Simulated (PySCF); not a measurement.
# The cost of calculations on C3DyN3

C3DyN3 has 7 atoms, and is taken here with a charge of +1 and with spin multiplicity 1. A run at the ωB97X level (114 basis functions) took 12 s in PySCF, on 2 threads of an AMD EPYC 7R43 (Zen 3), building on an earlier run. Every run below took under a minute.

Neighbour distances: Dy–C 2.16 Å, C–N 1.17 Å. Single points with forces, computed with PySCF 2.14.0. Settings: Dy lcecp-2-SVP with ECP54, C def2-SVP, N def2-SVP (114 functions); density fitting; 8 f electrons in the core, outside the multiplicity; started from an earlier run. Hardware for each run: 2 threads of an AMD EPYC 7R43 (Zen 3).

| Method | Energy (hartree) | HOMO–LUMO gap (eV) | Wall time |
| --- | --- | --- | --- |
| HF | −319.89122 | 10.79 | 4.8 s |
| ωB97X | −321.89178 | 9.42 | 12 s |

No ratio is drawn from the two times, because of a start from an earlier run.

The ωB97X run was launched with `OMP_NUM_THREADS=2 python run.py`.

Each time is the wall time of a single run on a shared host, where other jobs can slow it. The results hold for the settings shown, and need not be converged.
